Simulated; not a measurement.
# C2H10B2Si: results and run times by method

C2H10B2Si (SMILES CBB(C)[SiH3]) has 15 atoms, and is taken here as neutral and with spin multiplicity 1. A run at the CCSD(T)/def2-TZVPP level (306 basis functions) finished in 17 min, on 4 threads of an Arm Neoverse V2.

Neighbour distances include: B–Si 2.04 Å, B–C 1.56 to 1.57 Å, B–B 1.63 Å, Si–H 1.49 Å. Single points, run with an electronic-structure code. Hardware for each run: 4 threads of an Arm Neoverse V2.

| Method | Basis | Energy (hartree) | Correlation energy (hartree) | HOMO–LUMO gap (eV) | Dipole (D) | Wall time | Notes |
| --- | --- | --- | --- | --- | --- | --- | --- |
| PBE-D4 | def2-TZVPP (306 functions) | −421.08253 | – | 3.42 | 1.24 | 3.3 s | also forces |
| r²SCAN-D4 | def2-TZVPP (306 functions) | −421.32354 | – | 3.92 | 1.25 | 6.0 s | also forces |
| PBE0-D4 | def2-TZVPP (306 functions) | −421.14583 | – | 5.53 | – | 3.9 s |  |
| ωB97M-V | def2-TZVPP (306 functions) | −421.32105 | – | 9.60 | 1.26 | 16 s | also forces |
| ωB97X-V | def2-TZVPP (306 functions) | −421.35947 | – | 10.02 | – | 10 s |  |
| B2PLYP | def2-TZVPP (306 functions) | −421.17544 | – | – | – | 8.0 s | 9 frozen orbitals |
| MP2 | def2-QZVPP (598 functions) | −420.61990 | −0.72438 | – | – | 37 s | 9 frozen orbitals |
| CCSD(T) | def2-TZVPP (306 functions) | −420.66340 | −0.78294 | – | – | 17 min | 9 frozen orbitals |

On like hardware and at like settings, r²SCAN-D4/def2-TZVPP took about 1.8 times as long as PBE-D4/def2-TZVPP, and ωB97M-V/def2-TZVPP about 4.9 times. No ratio to PBE-D4/def2-TZVPP is drawn for the other higher levels, since the runs differ in settings.

The CCSD(T)/def2-TZVPP run was launched with `dft run in.yaml --threads 4 --pin off --events-out ev --progress --plain --max-ram 10444MiB`.

Times are wall-clock times, each measured once on a host shared with other jobs, which makes it rough. The program was a development build of December 2026, and later builds may differ in speed. Unless noted, its times include a search for a lower state from other starts. Results belong to these settings; their convergence is not shown here.
